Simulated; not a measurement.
# What HF and r²SCAN cost for Si3NH4F

Si3NH4F (SMILES F[SiH]=[Si]=N[SiH3]) has 9 atoms, and is taken here as neutral and with spin multiplicity 1. A run at the r²SCAN-D4/def2-SVP level (102 basis functions) took 0.94 s, on 2 threads of an Intel Xeon 6975P-C (Granite Rapids). Every run below took under ten seconds.

Neighbour distances: Si–Si 2.25 Å, Si–F 1.65 Å, Si–N 1.61 to 1.72 Å, Si–H 1.46 to 1.50 Å. Single points, run with an electronic-structure code. Hardware for each run: 2 threads of an Intel Xeon 6975P-C (Granite Rapids).

| Method | Basis | Energy (hartree) | HOMO–LUMO gap (eV) | Wall time | Notes |
| --- | --- | --- | --- | --- | --- |
| r²SCAN-D4 | def2-SVP (102 functions) | −1024.91878 | 2.28 | 0.94 s | no search from other starts |
| HF | STO-3G (41 functions) | −1010.82181 | – | 0.12 s |  |

No ratio is drawn from the two times, since the runs differ in settings.

The r²SCAN-D4/def2-SVP run was launched with `dft run input.yaml --threads 2 --pin off --max-ram 4350MiB --events-out events.jsonl --progress --plain --runs-dir runs`.

Times are wall-clock times, each measured once on a host shared with other jobs, which makes it rough. The program was a development build of December 2026, and later builds may differ in speed. Unless noted, its times include a search for a lower state from other starts. The results hold for the settings shown, and need not be converged.
